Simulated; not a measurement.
How long does CCSDT(Q) take for GaPH?

GaPH has 3 atoms, and is taken here as neutral and with spin multiplicity 4, which need not be its ground state. A run at the CCSDT(Q)/cc-pVDZ level (50 basis functions) took 15 s, on 1 thread of an Arm Neoverse V2.

Neighbour distances: Ga–P 2.45 Å, P–H 1.43 Å. Single points, computed with an electronic-structure code.

Method    Basis                       Energy (hartree)  Correlation energy (hartree)  Wall time  Hardware                                            Notes
PBE       cc-pVDZ (50 functions)      −2266.21283       –                             2.9 s      1 thread, Arm Neoverse V2                           unrestricted
revPBE    cc-pVDZ (50 functions)      −2266.46429       –                             2.9 s      1 thread, Arm Neoverse V2                           unrestricted
r²SCAN    cc-pVDZ (50 functions)      −2266.62352       –                             9.5 s      1 thread, Arm Neoverse V2                           unrestricted
HF        cc-pVDZ (50 functions)      −2264.46813       –                             1.7 s      1 thread, Arm Neoverse V2                           unrestricted
B3LYP     cc-pVDZ (50 functions)      −2266.73286       –                             5.5 s      1 thread, Arm Neoverse V2                           unrestricted
PBE0      cc-pVDZ (50 functions)      −2266.28261       –                             3.2 s      1 thread, Arm Neoverse V2                           unrestricted
ωB97M-V   cc-pVDZ (50 functions)      −2266.53286       –                             16 s       1 thread, Arm Neoverse V2                           unrestricted
B2PLYP    cc-pVDZ (50 functions)      −2266.11311       –                             3.9 s      1 thread, Arm Neoverse V2                           19 frozen orbitals; unrestricted
MP2       cc-pVDZ (50 functions)      −2264.59392       −0.13591                      3.5 s      1 thread, Arm Neoverse V2                           19 frozen orbitals; restricted open-shell; also forces
RPA@PBE   cc-pVDZ (50 functions)      −2264.70751       −0.26749                      4.2 s      1 thread, Arm Neoverse V2                           19 frozen orbitals; unrestricted
CCSD(T)   cc-pVDZ (50 functions)      −2264.63041       −0.16228                      6.0 s      1 thread, Arm Neoverse V2                           19 frozen orbitals; unrestricted
CCSD(T)   def2-TZVPP (104 functions)  −2264.70720       −0.21006                      19 s       1 × NVIDIA H100 + 2 threads, AMD EPYC 7R13 (Zen 3)  19 frozen orbitals; restricted open-shell
BCCD(T)   cc-pVDZ (50 functions)      −2264.64940       −0.18127                      9.0 s      1 thread, Arm Neoverse V2                           14 frozen orbitals; unrestricted
CCSDT(Q)  cc-pVDZ (50 functions)      −2264.63188       −0.16375                      15 s       1 thread, Arm Neoverse V2                           19 frozen orbitals; unrestricted

No ratio to PBE/cc-pVDZ is drawn for the higher levels, because of different hardware or settings or searches for a lower state. CCSDT(Q)/cc-pVDZ lies 1.47 millihartree below CCSD(T)/cc-pVDZ.

The CCSDT(Q)/cc-pVDZ run was launched with:
    dft run in.yaml --threads 1 --pin off --events-out ev --progress --plain --max-ram 2393MiB

Times are wall-clock times, each measured once on a shared host, where other jobs can slow it. Other jobs may have used the GPU too. The program was a development build of December 2026, and later builds may differ in speed. Unless noted, its times include a search for a lower state from other starts. The results hold for the settings shown, and need not be converged.
